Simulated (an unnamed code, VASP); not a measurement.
K6Br6 at 3 levels of theory: results, times and hardware

The system is a slab of composition K6Br6. A run at the HSE06 level (12 atoms, 4×4×1 k mesh) finished in 9.2 s in the unnamed code, on one NVIDIA GB200 GPU and 8 threads of an Arm Neoverse V2.

Cell: 12 atoms, edges of 4.632, 4.632 and 29.375 Å, angles of 90°. Single points with forces, populations and analysis of states, run with the unnamed code. Settings: a 4×4×1 k mesh; no spin polarisation. Each one ran with one NVIDIA GB200 GPU and 8 threads of an Arm Neoverse V2.

Method  Basis        Gap (eV)  Largest force (eV/Å)  Wall time
r²SCAN  PAW, 500 eV  5.16      0.039                 2.2 s
HSE06   PAW, 420 eV  5.59      0.074                 9.2 s

No cost ratio is given, since the runs differ in settings.

The cell is the same as above. Single point with forces, stress and fields on a grid, computed with VASP 6.6.1. Settings: plane waves to 520 eV with PAW (Br, K_sv); a 6×6×1 k mesh; no spin polarisation. PBEsol result: gap 4.37 eV, largest force 0.036 eV/Å.

The HSE06 run was launched with:
    dft run in.yaml --threads 8 --pin off --max-ram 118750MiB --runs-dir r --events-out ev --progress --plain --backend cuda --devices 0, --max-vram 170GiB

Each time is the wall time of a single run on a shared host, where other jobs can slow it. Other jobs may have used the GPU too. The unnamed code was a development build of December 2026, and later builds may differ in speed. Gaps lie between the cell's highest filled and lowest empty level on the k mesh. Results belong to these settings; their convergence is not shown here.
